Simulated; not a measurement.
# What PBEsol and r²SCAN cost for SrTeS4

The system is a crystal of composition SrTeS4. A relaxation of cell and atoms at the r²SCAN+rVV10 level (6 atoms, 6×6×6 k mesh) finished in 3.5 min, on 2 threads of an Arm Neoverse V1. Every run below took under ten minutes.

Starting cell: 6 atoms, space group I222, edges of 5.988 Å, angles of 99.8°, 125.6° and 104.3°, 25.86 Å³ per atom. Relaxation of cell and atoms, computed with an electronic-structure code. Settings: plane waves to 500 eV with PAW; a 6×6×6 k mesh; no spin polarisation. r²SCAN+rVV10 took 3.5 min on 2 threads of an Arm Neoverse V1. Result: relaxed volume 27.29 Å³/atom, gap 1.05 eV.

Starting cell: 6 atoms, space group P1, edges of 5.809, 6.033 and 5.975 Å, angles of 102.3°, 124.4° and 103.6°, 25.24 Å³ per atom. Relaxation of cell and atoms, computed with an electronic-structure code. Further output: fields on a grid. Settings: plane waves to 420 eV with PAW; a 4×4×4 k mesh; no spin polarisation. PBEsol took 5.8 min on 2 threads of an Arm Neoverse V1. Result: relaxed volume 24.16 Å³/atom, gap 0.56 eV.

The r²SCAN+rVV10 run was launched with `dft run input.yaml --threads 2 --pin off --max-ram 2211MiB --backend cpu --events-out ev --progress --plain --runs-dir out`.

Each time is the wall time of a single run on a shared host, where other jobs can slow it. The times of the program are those of a development build of December 2026. Gaps are read on the k mesh, which can miss the band edges. The results hold for the settings shown, and need not be converged.
